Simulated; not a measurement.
The cost of calculations on C3H6OSSi

C3H6OSSi (SMILES C=C1O[Si]1(C)S) has 12 atoms, and is taken here as neutral and with spin multiplicity 1. A run at the CCSD(T)/def2-TZVPP level (292 basis functions) needed 5.0 min, on 4 threads of an Arm Neoverse V2.

Neighbour distances include: Si–S 2.11 Å, Si–O 1.68 Å, Si–C 1.78 to 1.84 Å, C–O 1.42 Å. Single points, computed with an electronic-structure code. Each one ran with 4 threads of an Arm Neoverse V2.

Method     Basis                       Energy (hartree)  Correlation energy (hartree)  HOMO–LUMO gap (eV)  Dipole (D)  Wall time  Notes
PBE-D4     def2-TZVPP (292 functions)  −880.40999        –                             4.68                1.81        3.2 s      also forces
r²SCAN-D4  def2-TZVPP (292 functions)  −880.79864        –                             5.13                1.84        6.5 s      also forces
B3LYP-D4   def2-TZVPP (292 functions)  −881.01105        –                             6.32                1.96        6.5 s      also forces
PBE0-D4    def2-TZVPP (292 functions)  −880.47794        –                             6.80                –           4.1 s
ωB97X-V    def2-TZVPP (292 functions)  −880.78569        –                             11.27               –           10 s
B2PLYP     def2-TZVPP (292 functions)  −880.54920        –                             –                   –           7.5 s      14 frozen orbitals
MP2        def2-QZVPP (548 functions)  −879.65215        −1.09238                      –                   –           31 s       14 frozen orbitals
CCSD(T)    def2-TZVPP (292 functions)  −879.64352        −1.11288                      –                   –           5.0 min    14 frozen orbitals

With matching settings and hardware, r²SCAN-D4/def2-TZVPP took about 2.0 times as long as PBE-D4/def2-TZVPP, and B3LYP-D4/def2-TZVPP about 2.0 times. No ratio to PBE-D4/def2-TZVPP is drawn for the other higher levels, since the runs differ in settings.

The CCSD(T)/def2-TZVPP run was launched with:
    dft run in.yaml --threads 4 --pin off --events-out ev --progress --plain --max-ram 10444MiB

Each time is the wall time of a single run on a shared host, where other jobs can slow it. The times of the program are those of a development build of December 2026. Unless noted, its times include a search for a lower state from other starts. The results hold for the settings shown, and need not be converged.
